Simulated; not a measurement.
# B2H2S at 2 levels of theory: results, times and hardware

B2H2S (SMILES B1BS1) has 5 atoms, and is taken here as neutral and with spin multiplicity 3, which need not be its ground state. A run at the PBE0/def2-TZVPD level (138 basis functions) took 2.0 s, on 2 threads of an Intel Xeon Platinum 8488C (Sapphire Rapids). Every run below took under ten seconds.

Neighbour distances: B–S 1.80 Å, B–B 1.59 Å, B–H 1.18 Å. Single point, run with an electronic-structure code. Settings: def2-TZVPD (138 functions); unrestricted. PBE0 took 2.0 s on 2 threads of an Intel Xeon Platinum 8488C (Sapphire Rapids). Result: energy −448.80471 hartree.

Another geometry was used too. Neighbour distances: B–S 1.78 Å, B–B 1.56 Å, B–H 1.16 Å. Single point, run with an electronic-structure code. Settings: def2-SVP (56 functions); unrestricted; no search from other starts. r²SCAN-D4 took 0.85 s on 2 threads of an Intel Xeon Platinum 8488C (Sapphire Rapids). Result: energy −448.75465 hartree.

The PBE0/def2-TZVPD run was launched with `dft run input.yaml --threads 2 --pin off --max-ram 4350MiB --events-out events.jsonl --progress --plain --runs-dir runs`.

Each time is the wall time of a single run on a host shared with other jobs, which makes it rough. The program was a development build of December 2026, and later builds may differ in speed. Unless noted, its times include a search for a lower state from other starts. Results belong to these settings; their convergence is not shown here.
